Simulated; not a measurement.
# How long does HSE06 take for C3H9Cl3SiSn?

C3H9Cl3SiSn (SMILES C[Si](C)(C)[Sn]([Cl])([Cl])[Cl]) has 17 atoms, and is taken here as neutral and with spin multiplicity 3, which need not be its ground state. A run at the HSE06-D3(BJ)/def2-SVP level (185 basis functions) took 67 s, on 4 threads of an AMD EPYC 7R13 (Zen 3). Every run below took under five minutes.

Neighbour distances: Sn–Cl 2.33 Å, Sn–Si 2.59 Å, Si–C 1.86 Å, C–H 1.09 Å. Single points, computed with an electronic-structure code. Settings: unrestricted.

| Method | Basis | Energy (hartree) | Dipole (D) | Wall time | Hardware | Notes |
| --- | --- | --- | --- | --- | --- | --- |
| HSE06-D3(BJ) | def2-SVP (185 functions) | −2002.80341 | 6.59 | 67 s | 4 threads, AMD EPYC 7R13 (Zen 3) | core potential; also forces |
| LC-ωPBE | ANO-RCC-VTZP (420 functions) | −7970.42868 | – | 26 s | 1 × NVIDIA H100 + 4 threads, AMD EPYC 7R13 (Zen 3) |  |

No ratio is drawn from the two times, since the runs differ in hardware and settings. A busy host probably lengthened the run of HSE06-D3(BJ)/def2-SVP.

The HSE06-D3(BJ)/def2-SVP run was launched with `dft run in.yaml --threads 4 --pin off --events-out ev --progress --plain --max-ram 46080MiB --backend cpu`.

Times are wall-clock times, each measured once on a host shared with other jobs, which makes it rough. Other jobs may have used the GPU too. The program was a development build of December 2026, and later builds may differ in speed. Unless noted, its times include a search for a lower state from other starts. Results belong to these settings; their convergence is not shown here.
